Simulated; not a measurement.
# CdZnO2: results and run times by method

The system is a periodic cell of composition CdZnO2. A run at the r²SCAN level (96 atoms, 1×1×1 shifted k mesh) finished in 5.4 s, on one NVIDIA GB200 GPU and 8 threads of an Arm Neoverse V2. Every run below took under ten seconds.

Cell: 96 atoms, space group P1, edges of 10.244, 11.806 and 10.913 Å, angles of 90°, 13.75 Å³ per atom. Single point with forces, populations and analysis of states, run with an electronic-structure code. Settings: plane waves to 500 eV with PAW; a 1×1×1 shifted k mesh; no spin polarisation; symmetry off. r²SCAN took 5.4 s on one NVIDIA GB200 GPU and 8 threads of an Arm Neoverse V2. Result: gap 1.49 eV, largest force 0.067 eV/Å.

Starting cell: 96 atoms, space group P1, edges of 10.279, 11.870 and 10.875 Å, angles of 90°, 13.82 Å³ per atom. Relaxation of the atoms and part of the cell, run with an electronic-structure code. Further output: populations. Settings: plane waves to 420 eV with PAW; a 1×1×1 shifted k mesh; no spin polarisation; symmetry off. PBEsol took 7.5 s on one NVIDIA GB200 GPU and 8 threads of an Arm Neoverse V2. Result: relaxed volume 13.75 Å³/atom, gap 1.13 eV.

The r²SCAN run was launched with `dft run in.yaml --threads 8 --pin off --max-ram 118750MiB --runs-dir r --events-out ev --progress --plain --backend cuda --devices 0, --max-vram 170GiB`.

Each time is the wall time of a single run on a shared host, where other jobs can slow it. Other jobs may have used the GPU too. The program was a development build of December 2026, and later builds may differ in speed. Gaps are read on the k mesh, which can miss the band edges. Results belong to these settings; their convergence is not shown here.
